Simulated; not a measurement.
# C5H4ClFO2: results and run times by method

C5H4ClFO2 (SMILES O=C1OC=CC1C(F)Cl) has 13 atoms, and is taken here as neutral and with spin multiplicity 1. A run at the CCSD(T)/def2-SVP level (150 basis functions) finished in 38 s, on 4 threads of an Arm Neoverse V2.

Neighbour distances include: C–Cl 1.80 Å, C–F 1.36 Å, C–O 1.20 to 1.39 Å, C–C 1.34 to 1.54 Å. Single points, computed with an electronic-structure code. Each one ran with 4 threads of an Arm Neoverse V2.
- MP2 (def2-TZVPP, 346 functions; 13 frozen orbitals): 11 s; energy −902.18400 hartree, correlation energy −1.68468 hartree
- CCSD(T) (def2-SVP, 150 functions; 13 frozen orbitals): 38 s; energy −901.24191 hartree, correlation energy −1.42337 hartree

No cost ratio is given, since the runs differ in settings.

Another geometry was used too. Neighbour distances include: C–Cl 1.78 Å, C–F 1.36 Å, C–O 1.19 to 1.37 Å, C–C 1.33 to 1.54 Å. Single point, run with an electronic-structure code. Settings: def2-SVP (150 functions); no search from other starts. r²SCAN-D4 took 1.8 s on 4 threads of an Arm Neoverse V2. Result: energy −902.68303 hartree.

The CCSD(T)/def2-SVP run was launched with `dft run input.yaml --threads 4 --pin off --max-ram 7830MiB --events-out events.jsonl --progress --plain --runs-dir runs`.

Times are wall-clock times, each measured once on a host shared with other jobs, which makes it rough. The program was a development build of December 2026, and later builds may differ in speed. Unless noted, its times include a search for a lower state from other starts. Results belong to these settings; their convergence is not shown here.
